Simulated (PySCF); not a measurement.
# Timings for C5H13BGe: revPBE and PBE0

C5H13BGe (SMILES CC=CC[B](C)[GeH3]) has 20 atoms, and is taken here as neutral and with spin multiplicity 1. An NMR calculation at the PBE0/pcSseg-1 level (208 basis functions) took 36 s in PySCF, on 1 thread of an Arm Neoverse V2. Every run below took under a minute.

Neighbour distances include: B–Ge 2.02 Å, C–C 1.33 to 1.51 Å, B–C 1.57 Å, Ge–H 1.50 Å. NMR calculations, computed with PySCF 2.14.0 (with in-house routines). Settings: pcSseg-1 (208 functions); density fitting. Hardware for each run: 1 thread of an Arm Neoverse V2.
- revPBE (continuum solvent, cyclohexane): 29 s; mean C shielding 111.8 ppm, mean H shielding 28.98 ppm, HOMO–LUMO gap 3.76 eV
- PBE0: 36 s; mean C shielding 115.4 ppm, mean H shielding 28.99 ppm, HOMO–LUMO gap 5.74 eV

No ratio is drawn from the two times, since the runs differ in settings.

Each time is the wall time of a single run on a shared host, where other jobs can slow it. Results belong to these settings; their convergence is not shown here.
